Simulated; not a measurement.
# BNH4Cl2: results and run times by method

BNH4Cl2 has 8 atoms, and is taken here as neutral and with spin multiplicity 1. A run at the CCSD(T)/def2-TZVPP level (202 basis functions) needed 30 s, on 4 threads of a virtual AMD Turin.

Neighbour distances: B–Cl 1.80 Å, B–N 1.54 Å, N–H 1.01 Å, B–H 1.38 to 1.41 Å. The geometry comes from a search for a transition state. Single points, computed with an electronic-structure code. Each run used 4 threads of a virtual AMD Turin.

| Method | Basis | Energy (hartree) | Correlation energy (hartree) | HOMO–LUMO gap (eV) | Wall time | Notes |
| --- | --- | --- | --- | --- | --- | --- |
| LDA | def2-TZVPP (202 functions) | −998.79491 | – | – | 1.0 s |  |
| PBE-D4 | def2-TZVPP (202 functions) | −1002.03326 | – | – | 1.4 s |  |
| B97M-V | def2-TZVPP (202 functions) | −1002.27332 | – | – | 3.6 s |  |
| r²SCAN-D4 | def2-TZVPP (202 functions) | −1002.40583 | – | – | 2.0 s |  |
| HF | STO-3G (32 functions) | −989.56971 | – | – | 0.15 s |  |
| B3LYP-D4 | def2-TZVPP (202 functions) | −1002.55500 | – | – | 1.8 s |  |
| PBE0-D4 | def2-TZVPP (202 functions) | −1002.11513 | – | 8.40 | 1.9 s |  |
| ωB97M-V | def2-TZVPP (202 functions) | −1002.42304 | – | – | 4.7 s |  |
| PBE-QIDH | def2-TZVPP (202 functions) | −1001.93177 | – | – | 3.1 s | 12 frozen orbitals |
| MP2 | def2-QZVPP (374 functions) | −1001.37125 | −0.80533 | – | 9.5 s | 12 frozen orbitals |
| RPA@PBE | def2-TZVPP (202 functions) | −1001.70152 | −1.20957 | – | 2.4 s | 12 frozen orbitals |
| CCSD(T) | def2-TZVPP (202 functions) | −1001.35504 | −0.81836 | – | 30 s | 12 frozen orbitals |

With matching settings and hardware, PBE-QIDH/def2-TZVPP took about 2.2 times as long as PBE-D4/def2-TZVPP, RPA@PBE/def2-TZVPP about 1.7 times and CCSD(T)/def2-TZVPP about 21 times. No ratio to PBE-D4/def2-TZVPP is drawn for MP2/def2-QZVPP, since the runs differ in settings.

The CCSD(T)/def2-TZVPP run was launched with `dft run in.yaml --threads 4 --pin off --events-out ev --progress --plain --max-ram 9574MiB`.

Each time is the wall time of a single run on a shared host, where other jobs can slow it. The program was a development build of December 2026, and later builds may differ in speed. Unless noted, its times include a search for a lower state from other starts. Results belong to these settings; their convergence is not shown here.
